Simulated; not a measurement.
The cost of calculations on BHOBr

BHOBr (SMILES O[B]Br) has 4 atoms, and is taken here as neutral and with spin multiplicity 2. A run at the CCSD(T)/def2-QZVPP level (233 basis functions) took 9.1 s, on one NVIDIA H100 GPU and 2 threads of an AMD EPYC 7R13 (Zen 3). Every run below took under ten seconds.

Neighbour distances: B–Br 1.91 Å, B–O 1.33 Å, O–H 0.96 Å. Single points, run with an electronic-structure code. Settings: unrestricted.

Method     Basis                       Energy (hartree)  Correlation energy (hartree)  Dipole (D)  Wall time  Hardware                                            Notes
LDA        def2-TZVPP (124 functions)  −2670.50767       –                             –           0.86 s     2 threads, AMD EPYC 7R13 (Zen 3)
BLYP-D4    def2-TZVPP (124 functions)  −2674.89712       –                             –           1.6 s      2 threads, AMD EPYC 7R13 (Zen 3)
B97M-V     def2-TZVPP (124 functions)  −2674.40939       –                             –           4.7 s      2 threads, AMD EPYC 7R13 (Zen 3)
r²SCAN-D4  def2-TZVPP (124 functions)  −2674.82297       –                             2.19        3.2 s      2 threads, AMD EPYC 7R13 (Zen 3)                    also forces
BHLYP-D4   def2-TZVPP (124 functions)  −2674.83345       –                             –           2.1 s      2 threads, AMD EPYC 7R13 (Zen 3)
HSE06-D4   def2-TZVPP (124 functions)  −2674.47587       –                             –           2.1 s      2 threads, AMD EPYC 7R13 (Zen 3)
PBE0-D4    def2-TZVPP (124 functions)  −2674.47644       –                             –           1.9 s      2 threads, AMD EPYC 7R13 (Zen 3)
B2PLYP     def2-TZVPP (124 functions)  −2674.43120       –                             –           2.8 s      2 threads, AMD EPYC 7R13 (Zen 3)                    11 frozen orbitals
RPA@PBE    def2-TZVPP (124 functions)  −2673.48519       −0.90303                      –           2.4 s      2 threads, AMD EPYC 7R13 (Zen 3)                    11 frozen orbitals
CCSD(T)    def2-TZVPP (124 functions)  −2673.23914       −0.61944                      –           3.7 s      1 × NVIDIA H100 + 2 threads, AMD EPYC 7R13 (Zen 3)  11 frozen orbitals
CCSD(T)    def2-QZVPP (233 functions)  −2673.61562       −0.94187                      –           9.1 s      1 × NVIDIA H100 + 2 threads, AMD EPYC 7R13 (Zen 3)  11 frozen orbitals

No ratio to LDA/def2-TZVPP is drawn for the higher levels, because of different hardware or settings or searches for a lower state.

The CCSD(T)/def2-QZVPP run was launched with:
    dft run in.yaml --threads 2 --pin off --events-out ev --progress --plain --max-ram 22528MiB --backend cuda --devices 0, --max-vram 18GiB

Times are wall-clock times, each measured once on a host shared with other jobs, which makes it rough. Other jobs may have used the GPU too. The times of the program are those of a development build of December 2026. Unless noted, its times include a search for a lower state from other starts. Results belong to these settings; their convergence is not shown here.
